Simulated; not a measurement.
# What HF and r²SCAN cost for Ge2SiH4

Ge2SiH4 has 7 atoms, and is taken here as neutral and with spin multiplicity 1. A run at the r²SCAN-D4/def2-SVP level (102 basis functions) took 1.0 s, on 2 threads of an Intel Xeon 6975P-C (Granite Rapids).

Neighbour distances: Ge–Si 2.43 Å, Ge–H 1.64 to 1.82 Å. No bond of normal length joins GeSiH and GeH3, which come within 1.89 Å. Single points, run with an electronic-structure code. Each run used 2 threads of an Intel Xeon 6975P-C (Granite Rapids).

| Method | Basis | Energy (hartree) | HOMO–LUMO gap (eV) | Wall time | Notes |
| --- | --- | --- | --- | --- | --- |
| r²SCAN-D4 | def2-SVP (102 functions) | −4445.13946 | 1.65 | 1.0 s | no search from other starts |
| HF | STO-3G (49 functions) | −4391.20163 | – | 0.32 s |  |

No cost ratio is given, since the runs differ in settings.

The r²SCAN-D4/def2-SVP run was launched with `dft run input.yaml --threads 2 --pin off --max-ram 4350MiB --events-out events.jsonl --progress --plain --runs-dir runs`.

Times are wall-clock times, each measured once on a shared host, where other jobs can slow it. The program was a development build of December 2026, and later builds may differ in speed. Unless noted, its times include a search for a lower state from other starts. Results belong to these settings; their convergence is not shown here.
